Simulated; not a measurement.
# What PBE and PBE0 cost for Ca4O4

Ca4O4 has 8 atoms, and is taken here with a charge of −1 and with spin multiplicity 2. A run at the PBE0-D4/def2-TZVPD level (304 basis functions) needed 75 s, on 4 threads of an Intel Xeon Platinum 8259CL (Cascade Lake). Every run below took under five minutes.

Neighbour distances: Ca–Ca 3.89 Å, Ca–O 2.05 to 2.06 Å. Single points, run with an electronic-structure code. Settings: def2-TZVPD (304 functions); unrestricted; no search from other starts. Each one ran with 4 threads of an Intel Xeon Platinum 8259CL (Cascade Lake).
- PBE-D4 (started from an earlier run): 15 s; energy −3010.56173 hartree
- B97M-V (started from an earlier run): 46 s; energy −3010.94575 hartree
- PBE0-D4: 75 s; energy −3010.68622 hartree

No ratio to PBE-D4 is drawn for B97M-V or PBE0-D4, because of different settings or a start from an earlier run. The highest filled level lies above zero in at least one run, where the extra charge is then held only by the finite basis.

The PBE0-D4 run was launched with `dft run in.yaml --threads 4 --pin off --events-out ev --progress --plain --max-ram 8704MiB`.

Each time is the wall time of a single run on a shared host, where other jobs can slow it. The times of the program are those of a development build of December 2026. Results belong to these settings; their convergence is not shown here.
